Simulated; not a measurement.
# C2H6O2: results and run times by method

C2H6O2 (SMILES C1CO1.O) has 10 atoms, and is taken here as neutral and with spin multiplicity 1. A geometry optimisation at the B3LYP-D4/def2-TZVPP level (208 basis functions) finished in 55 s, on 4 threads of an Intel Xeon Platinum 8488C (Sapphire Rapids). Every run below took under five minutes.

Neighbour distances at the start: C–O 1.44 Å, C–C 1.47 Å, O–H 0.97 to 0.99 Å, C–H 1.10 to 1.11 Å. No bond of normal length joins C2H4O and H2O, which come within 1.90 Å. Geometry optimisations, run with an electronic-structure code.
- PBE-D4 (def2-SVP, 86 functions): 3.5 s on 4 threads of an Arm Neoverse V2; energy −229.77958 hartree, dipole 1.88 D
- r²SCAN-D4 (def2-TZVPP, 208 functions): 57 s on 4 threads of an Intel Xeon Platinum 8488C (Sapphire Rapids); energy −230.20004 hartree, dipole 1.13 D
- HF (6-31G*, 72 functions): 7.1 s on 4 threads of an Arm Neoverse V2; energy −228.88727 hartree, dipole 1.46 D
- B3LYP-D4 (def2-TZVPP, 208 functions): 55 s on 4 threads of an Intel Xeon Platinum 8488C (Sapphire Rapids); energy −230.33761 hartree, dipole 1.37 D
- PBE0-D4 (def2-TZVPP, 208 functions): 83 s on 4 threads of an Arm Neoverse V1; energy −230.06952 hartree, dipole 1.34 D

No ratio to PBE-D4/def2-SVP is drawn for r²SCAN-D4/def2-TZVPP, B3LYP-D4/def2-TZVPP or PBE0-D4/def2-TZVPP, since the runs differ in hardware and settings.

The B3LYP-D4/def2-TZVPP run was launched with `dft run input.yaml --threads 4 --pin off --max-ram 10240MiB --backend cpu --events-out ev --progress --plain --runs-dir out`.

Times are wall-clock times, each measured once on a shared host, where other jobs can slow it. The program was a development build of December 2026, and later builds may differ in speed. Unless noted, its times include a search for a lower state from other starts. Results belong to these settings; their convergence is not shown here.
